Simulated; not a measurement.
# What PBE and RPA@PBE cost for CrO2

CrO2 has 3 atoms, and is taken here with a charge of −1 and with spin multiplicity 2. A run at the RPA@PBE/def2-TZVPD level (128 basis functions) took 5.5 s, on 2 threads of an Arm Neoverse V1, building on an earlier run. Every run below took under a minute.

Neighbour distances: Cr–O 1.62 Å. Single points, computed with an electronic-structure code. Settings: unrestricted; no search from other starts. Each run used 2 threads of an Arm Neoverse V1.

| Method | Basis | Energy (hartree) | Correlation energy (hartree) | Wall time | Notes |
| --- | --- | --- | --- | --- | --- |
| PBE-D4 | def2-TZVPD (128 functions) | −1194.69859 | – | 6.0 s | started from an earlier run |
| r²SCAN-D4 | def2-TZVPD (128 functions) | −1194.96525 | – | 15 s | started from an earlier run |
| HF | STO-3G (28 functions) | −1179.89506 | – | 0.40 s |  |
| B3LYP-D4 | def2-TZVPD (128 functions) | −1195.06578 | – | 8.5 s | started from an earlier run |
| CAM-B3LYP-D4 | def2-TZVPD (128 functions) | −1195.03362 | – | 9.5 s | started from an earlier run |
| r²SCANh-D4 | def2-TZVPD (128 functions) | −1194.92321 | – | 15 s | started from an earlier run |
| B2PLYP | def2-TZVPD (128 functions) | −1194.76656 | – | 11 s | 7 frozen orbitals; started from an earlier run |
| MP2 | def2-TZVPD (128 functions) | −1193.99487 | −0.98694 | 4.4 s | 7 frozen orbitals; started from an earlier run |
| RPA@PBE | def2-TZVPD (128 functions) | −1194.36668 | −1.48122 | 5.5 s | 7 frozen orbitals; started from an earlier run |

No ratio to PBE-D4/def2-TZVPD is drawn for the higher levels, because of a start from an earlier run. The highest filled level lies above zero in at least one run, where the extra charge is then held only by the finite basis. ⟨S²⟩ of the unrestricted determinant reaches 1.87, against 0.75 for a pure spin state.

The RPA@PBE/def2-TZVPD run was launched with `dft run in.yaml --threads 2 --pin off --events-out ev --progress --plain --max-ram 4352MiB`.

Times are wall-clock times, each measured once on a shared host, where other jobs can slow it. The program was a development build of December 2026, and later builds may differ in speed. Results belong to these settings; their convergence is not shown here.
